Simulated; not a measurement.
# Timings for ZnSiH4Cl2: BLYP and B3LYP

ZnSiH4Cl2 has 8 atoms, and is taken here as neutral and with spin multiplicity 1. A geometry optimisation at the B3LYP-D4/def2-SVP level (105 basis functions) needed 49 s, on 2 threads of an Arm Neoverse V2.

Neighbour distances at the start: Zn–Cl 2.12 to 2.20 Å, Si–H 1.45 to 1.49 Å. No bond of normal length joins ZnCl2 and SiH4, which come within 2.22 Å. Geometry optimisation, computed with an electronic-structure code. Settings: def2-SVP (105 functions). B3LYP-D4 took 49 s on 2 threads of an Arm Neoverse V2. Result: energy −2991.25344 hartree, dipole 1.70 D.

Neighbour distances at the start: Zn–Cl 2.13 to 2.21 Å, Si–H 1.48 to 1.50 Å. No bond of normal length joins ZnCl2 and SiH4, which come within 2.26 Å. Geometry optimisation, run with an electronic-structure code. Settings: def2-SVP (105 functions). BLYP took 20 s on 2 threads of an Intel Xeon Platinum 8488C (Sapphire Rapids). Result: energy −2991.18466 hartree, dipole 1.33 D.

The B3LYP-D4 run was launched with `dft run input.yaml --threads 2 --pin off --max-ram 3072MiB --backend cpu --events-out ev --progress --plain --runs-dir out`.

Times are wall-clock times, each measured once on a shared host, where other jobs can slow it. The program was a development build of December 2026, and later builds may differ in speed. Unless noted, its times include a search for a lower state from other starts. The results hold for the settings shown, and need not be converged.
